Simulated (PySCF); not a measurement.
What B97-D and PBE0 cost for C6H8OS

C6H8OS (SMILES CC(=S)C1CCC1=O) has 16 atoms, and is taken here as neutral and with spin multiplicity 1. A TDDFT calculation at the PBE0/def2-SVPD level (234 basis functions) took 70 s in PySCF, on 1 thread of an Arm Neoverse N1.

Neighbour distances: C–S 1.63 Å, C–O 1.19 Å, C–C 1.49 to 1.54 Å, C–H 1.09 Å. TDDFT calculations with polarisability, computed with PySCF 2.14.0 (with in-house routines). Settings: def2-SVPD (234 functions); density fitting. Hardware for each run: 1 thread of an Arm Neoverse N1.

Method  Lowest singlet excitation (eV)  HOMO–LUMO gap (eV)  Wall time  Notes
B97-D   2.46                            2.28                1.7 min    6 singlets and 2 triplets
PBE0    2.62                            4.31                70 s       6 singlets and 2 triplets

No ratio is drawn from the two times, since the runs differ in settings.

Each time is the wall time of a single run on a shared host, where other jobs can slow it. The results hold for the settings shown, and need not be converged.
